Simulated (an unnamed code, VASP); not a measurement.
# What PBE and G₀W₀@HSE06 cost for SnS2

The system is a crystal of composition SnS2. A run at the G₀W₀@HSE06 level (6 atoms, 6×6×2 k mesh) finished in 30 s in the unnamed code, on one NVIDIA H100 GPU and 2 threads of an AMD EPYC 7R13 (Zen 3).

Cell: 6 atoms, space group P6_3mc, edges of 3.676, 3.676 and 12.339 Å, angles of 90°, 90° and 120°, 24.06 Å³ per atom. Single points, run with the unnamed code. Settings: no spin polarisation.

| Method | Basis | k mesh | Gap (eV) | Pressure (GPa) | Largest force (eV/Å) | Wall time | Hardware | Notes |
| --- | --- | --- | --- | --- | --- | --- | --- | --- |
| PBE | PAW, 420 eV | 6×6×2 | 1.43 | 2.2 | 0.227 | 5.0 s | 1 thread, Intel Xeon at 2.7 GHz | also forces and stress |
| r²SCAN | PAW, 500 eV | 8×8×3 | 1.72 | 0.0 | 0.016 | 88 s | 2 threads, Intel Xeon at 2.5 GHz (Skylake/Cascade Lake) | also forces, stress, bands on a path and band characters |
| HSE06 | PAW, 420 eV | 6×6×2 | 2.24 | −0.9 | 0.244 | 28 s | 1 × NVIDIA H100 + 2 threads, AMD EPYC 7R13 (Zen 3) | also forces, stress and bands on a path |
| PBE0 | PAW, 420 eV | 6×6×2 | 2.94 | −1.1 | 0.267 | 29 s | 1 × NVIDIA H100 + 2 threads, AMD EPYC 7R13 (Zen 3) | also forces, stress and bands on a path |
| G₀W₀@HSE06 | PAW, 420 eV | 6×6×2 | 2.62 | – | – | 30 s | 1 × NVIDIA H100 + 2 threads, AMD EPYC 7R13 (Zen 3) | 327 empty bands; screening to 100 eV; contour deformation |
| G₀W₀@PBEsol | PAW, 420 eV | 6×6×2 | 2.21 | – | – | 52 s | 1 × NVIDIA H100 + 2 threads, AMD EPYC 7R13 (Zen 3) | 726 empty bands; screening to 170 eV; contour deformation |

No ratio to PBE is drawn for the higher levels, since the runs differ in hardware and settings. From PBE to HSE06 the gap goes from 1.43 to 2.24 eV. The 2.62 eV of G₀W₀@HSE06 is a quasiparticle gap; its starting point has 2.24 eV.

The cell is the same as above. Single points, run with VASP 6.6.1. Settings: no spin polarisation.

| Method | Basis | k mesh | Gap (eV) | Pressure (GPa) | Largest force (eV/Å) | Hardware | Notes |
| --- | --- | --- | --- | --- | --- | --- | --- |
| PBE-D3(BJ) | PAW (S, Sn_d), 520 eV | 6×6×2 | 1.44 | 0.0 | 0.226 | 1 MPI rank, AMD EPYC 9R45 (Zen 5) | also forces and stress |
| rSCAN | PAW (S, Sn), 500 eV | 8×8×3 | 1.71 | −0.5 | 0.082 | 1 MPI rank, Intel Xeon Platinum 8375C (Ice Lake) | also forces, stress and bands on a path |
| G₀W₀@LDA | PAW (S_GW, Sn_d_GW), 500 eV | 4×4×1 | 2.15 | – | – | 4 MPI ranks, Intel Xeon Platinum 8488C (Sapphire Rapids) | 446 bands; screening to 120 eV; PRECFOCK = Fast |

The 2.15 eV of G₀W₀@LDA is a quasiparticle gap; its starting point has 1.28 eV.

Starting cell: 6 atoms, space group P6_3mc, edges of 3.668, 3.668 and 11.659 Å, angles of 90°, 90° and 120°, 22.64 Å³ per atom. Relaxations of cell and atoms, computed with the unnamed code. Settings: a 12×12×2 k mesh; no spin polarisation. Each one ran with 4 threads of an Arm Neoverse V2.

| Method | Basis | Relaxed volume (Å³/atom) | Gap (eV) | Wall time |
| --- | --- | --- | --- | --- |
| PBE-D4 | PAW, 420 eV | 22.62 | 1.08 | 10 s |
| r²SCAN+rVV10 | PAW, 500 eV | 23.10 | 1.56 | 43 s |

No cost ratio is given, since the runs differ in settings.

The r²SCAN+rVV10 run was launched with `dft run input.yaml --threads 4 --pin off --max-ram 5529MiB --backend cpu --events-out ev --progress --plain --runs-dir out`.

Each time is the wall time of a single run on a host shared with other jobs, which makes it rough. Other jobs may have used the GPU too. The unnamed code was a development build of December 2026, and later builds may differ in speed. Gaps are read on the k mesh, which can miss the band edges. Results belong to these settings; their convergence is not shown here.
